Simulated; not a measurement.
# How long does PBE0 take for C35H30S7?

C35H30S7 has 72 atoms, and is taken here with a charge of −1 and with spin multiplicity 2. A run at the PBE0-D4/def2-SVP level (766 basis functions) needed 27 s, on one NVIDIA H100 GPU and 4 threads of an AMD EPYC 7R13 (Zen 3). Every run below took under a minute.

Neighbour distances: C–S 1.73 to 1.76 Å, C–C 1.38 to 1.50 Å, C–H 1.10 to 1.11 Å. Single points, computed with an electronic-structure code. Settings: def2-SVP (766 functions); unrestricted; no search from other starts; density fitting. Each one ran with one NVIDIA H100 GPU and 4 threads of an AMD EPYC 7R13 (Zen 3).
- PBE-D4 (started from an earlier run): 12 s; energy −4134.58999 hartree
- PBE0-D4: 27 s; energy −4134.91862 hartree

No cost ratio is given, since the runs differ in settings.

The PBE0-D4 run was launched with `dft run in.yaml --threads 4 --pin off --events-out ev --progress --plain --max-ram 66560MiB --backend cuda --devices 0, --max-vram 37GiB`.

Times are wall-clock times, each measured once on a shared host, where other jobs can slow it. Other jobs may have used the GPU too. The times of the program are those of a development build of December 2026. Results belong to these settings; their convergence is not shown here.
